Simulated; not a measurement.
# Timings for CH4AlPS2: LDA, CCSD(T) and more

CH4AlPS2 has 9 atoms, and is taken here as neutral and with spin multiplicity 1. A run at the CCSD(T)/def2-TZVPP level (255 basis functions) finished in 2.4 min, on 4 threads of an Arm Neoverse V1. Every run below took under five minutes.

Neighbour distances include: P–S 2.10 Å, Al–S 2.12 to 2.21 Å, Al–P 2.46 Å, C–S 1.92 Å. Single points, run with an electronic-structure code. Each run used 4 threads of an Arm Neoverse V1.

| Method | Basis | Energy (hartree) | Correlation energy (hartree) | HOMO–LUMO gap (eV) | Dipole (D) | Wall time | Notes |
| --- | --- | --- | --- | --- | --- | --- | --- |
| LDA | def2-TZVPP (255 functions) | −1415.36680 | – | 2.98 | – | 3.2 s |  |
| revPBE-D4 | def2-TZVPP (255 functions) | −1420.54313 | – | 3.11 | – | 4.2 s |  |
| B97M-V | def2-TZVPP (255 functions) | −1420.44479 | – | 3.58 | – | 15 s |  |
| r²SCAN-D4 | def2-TZVPP (255 functions) | −1420.66434 | – | 3.51 | 4.35 | 9.0 s | also forces |
| HSE06-D4 | def2-TZVPP (255 functions) | −1420.20057 | – | 4.27 | – | 8.0 s |  |
| PBE0-D4 | def2-TZVPP (255 functions) | −1420.23078 | – | 5.04 | – | 7.5 s |  |
| r²SCANh-D4 | def2-TZVPP (255 functions) | −1420.65469 | – | 4.23 | – | 12 s |  |
| B2PLYP | def2-TZVPP (255 functions) | −1420.25326 | – | – | – | 8.5 s | 21 frozen orbitals |
| MP2 | def2-QZVPP (457 functions) | −1418.85922 | −0.80340 | – | – | 38 s | 21 frozen orbitals |
| RPA@PBE | def2-TZVPP (255 functions) | −1419.21727 | −1.26957 | – | – | 8.5 s | 21 frozen orbitals |
| CCSD(T) | def2-TZVPP (255 functions) | −1418.85508 | −0.83971 | – | – | 2.4 min | 21 frozen orbitals |

On like hardware and at like settings, B2PLYP/def2-TZVPP took about 2.7 times as long as LDA/def2-TZVPP, RPA@PBE/def2-TZVPP about 2.7 times and CCSD(T)/def2-TZVPP about 44 times. No ratio to LDA/def2-TZVPP is drawn for r²SCAN-D4/def2-TZVPP or MP2/def2-QZVPP, since the runs differ in settings.

The CCSD(T)/def2-TZVPP run was launched with `dft run in.yaml --threads 4 --pin off --events-out ev --progress --plain --max-ram 10444MiB`.

Each time is the wall time of a single run on a shared host, where other jobs can slow it. The times of the program are those of a development build of December 2026. Unless noted, its times include a search for a lower state from other starts. The results hold for the settings shown, and need not be converged.
